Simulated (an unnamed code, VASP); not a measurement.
BaIBr: results and run times by method

The system is a slab of composition BaIBr. A run at the HSE06 level (3 atoms, 6×6×1 k mesh) needed 6.0 min in the unnamed code, on 4 threads of an Arm Neoverse V1.

Cell: 3 atoms, edges of 5.050, 5.050 and 31.881 Å, angles of 90°, 90° and 120°. Single points with forces, stress and bands on a path, computed with the unnamed code. Settings: a 6×6×1 k mesh; no spin polarisation.

Method  Basis        Gap (eV)  Largest force (eV/Å)  Wall time  Hardware
LDA     PAW, 420 eV  4.35      0.329                 5.5 s      4 threads, Arm Neoverse V1
PBE     PAW, 420 eV  4.53      0.024                 8.6 s      2 threads, Arm Neoverse V2
r²SCAN  PAW, 500 eV  5.01      0.005                 15 s       4 threads, Arm Neoverse V1
HSE06   PAW, 420 eV  5.56      0.039                 6.0 min    4 threads, Arm Neoverse V1
PBE0    PAW, 420 eV  6.30      0.041                 6.0 min    4 threads, Arm Neoverse V1

At the same numerical settings on the same kind of machine, PBE0 took about 66 times as long as LDA. No ratio to LDA is drawn for r²SCAN, since the runs differ in settings. From PBE to HSE06 the gap goes from 4.53 to 5.56 eV.

The cell is the same as above. Single points with forces and stress, computed with VASP 6.6.1. Settings: a 6×6×1 k mesh; no spin polarisation. Hardware for each run: 1 MPI rank on an Intel Xeon.

Method   Basis                       Gap (eV)  Largest force (eV/Å)  Notes
PBE      PAW (Ba_sv, Br, I), 400 eV  4.48      0.079                 also fields on a grid
r²SCAN   PAW (Ba_sv, Br, I), 440 eV  4.97      0.052
r²SCAN0  PAW (Ba_sv, Br, I), 440 eV  6.55      0.009

Another structure of this composition, at the start: 3 atoms, edges of 5.054, 5.054 and 31.881 Å, angles of 90°, 90° and 120°. Relaxations of the atoms and part of the cell, computed with the unnamed code. Settings: a 6×6×1 k mesh; no spin polarisation. Each one ran with 4 threads of an Arm Neoverse V1.

Method  Basis        Gap (eV)  Wall time
LDA     PAW, 420 eV  4.33      20 s
r²SCAN  PAW, 500 eV  5.01      28 s

No cost ratio is given, since the runs differ in settings.

The HSE06 run was launched with:
    dft run input.yaml --threads 4 --pin off --max-ram 5529MiB --backend cpu --events-out ev --progress --plain --runs-dir out

Each time is the wall time of a single run on a shared host, where other jobs can slow it. The times of the unnamed code are those of a development build of December 2026. Gaps lie between the cell's highest filled and lowest empty level on the k mesh. Results belong to these settings; their convergence is not shown here.
